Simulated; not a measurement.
# Timings for C3H7F3O3Sn: PBE, CCSD(T) and more

C3H7F3O3Sn has 17 atoms, and is taken here with a charge of +1 and with spin multiplicity 2. A run at the CCSD(T)/def2-SVP level (174 basis functions) took 3.8 min, on 8 threads of an Intel Xeon 6975P-C (Granite Rapids). Every run below took under five minutes.

Neighbour distances include: Sn–O 1.94 Å, Sn–C 2.47 Å, C–F 1.31 to 1.37 Å, C–C 1.48 to 1.52 Å. Single points, computed with an electronic-structure code. Settings: unrestricted; core potential. Each run used 8 threads of an Intel Xeon 6975P-C (Granite Rapids).

| Method | Basis | Energy (hartree) | Wall time | Notes |
| --- | --- | --- | --- | --- |
| LDA | def2-TZVPP | −853.14306 | 6.1 s | also forces |
| PBE-D4 | def2-TZVPP | −857.40909 | 9.4 s | also forces |
| B97M-V | def2-TZVPP | −857.89174 | 18 s | also forces |
| r²SCAN-D4 | def2-TZVPP | −857.85596 | 12 s | also forces |
| B3LYP-D4 | def2-TZVPP | −858.14948 | 14 s | also forces |
| PBE0-D4 | def2-TZVPP | −857.41105 | 16 s | also forces |
| ωB97M-V | def2-TZVPP | −857.82196 | 26 s | also forces |
| PBE-QIDH | def2-TZVPP | −857.11626 | 30 s |  |
| MP2 | def2-TZVPP | −856.23366 | 21 s |  |
| CCSD(T) | def2-SVP (174 functions) | −854.86593 | 3.8 min |  |

No ratio to PBE-D4/def2-TZVPP is drawn for the higher levels, because of different settings or searches for a lower state.

The CCSD(T)/def2-SVP run was launched with `dft run input.yaml --threads 8 --pin off --max-ram 18432MiB --backend cpu --events-out ev --progress --plain --runs-dir out`.

Each time is the wall time of a single run on a shared host, where other jobs can slow it. The program was a development build of December 2026, and later builds may differ in speed. Unless noted, its times include a search for a lower state from other starts. The results hold for the settings shown, and need not be converged.
